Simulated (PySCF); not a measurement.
# C3H7BCl2: results and run times by method

C3H7BCl2 (SMILES CCCB(Cl)Cl) has 13 atoms, and is taken here as neutral and with spin multiplicity 1. A run at the MP2/pcseg-1 level (127 basis functions) took 59 s in PySCF, on 1 thread of an Intel Xeon at 2.7 GHz. Every run below took under five minutes.

Neighbour distances: B–Cl 1.72 Å, C–C 1.52 to 1.54 Å, B–C 1.59 Å, C–H 1.09 Å. Single points with forces, computed with PySCF 2.14.0. Each one ran with 1 thread of an Intel Xeon at 2.7 GHz.
- BP86 (6-31G, 76 functions): 42 s; energy −1063.84211 hartree, HOMO–LUMO gap 5.29 eV, dipole 1.78 D
- HF (def2-SVP, 127 functions): 33 s; energy −1061.07042 hartree, HOMO–LUMO gap 14.89 eV, dipole 1.44 D
- B3LYP (6-31G*, 112 functions; Cartesian functions): 65 s; energy −1063.87408 hartree, HOMO–LUMO gap 7.14 eV, dipole 1.50 D
- PBE0 (def2-SVP, 127 functions): 79 s; energy −1063.00586 hartree, HOMO–LUMO gap 7.67 eV, dipole 1.26 D
- MP2 (pcseg-1, 127 functions; 14 frozen orbitals): 59 s; energy −1062.12504 hartree, correlation energy −0.77383 hartree

On like hardware and at like settings, PBE0/def2-SVP took about 2.4 times as long as HF/def2-SVP. No ratio to HF/def2-SVP is drawn for B3LYP/6-31G* or MP2/pcseg-1, since the runs differ in settings.

The MP2/pcseg-1 run was launched with `OMP_NUM_THREADS=1 python input.py`.

Each time is the wall time of a single run on a host shared with other jobs, which makes it rough. Results belong to these settings; their convergence is not shown here.
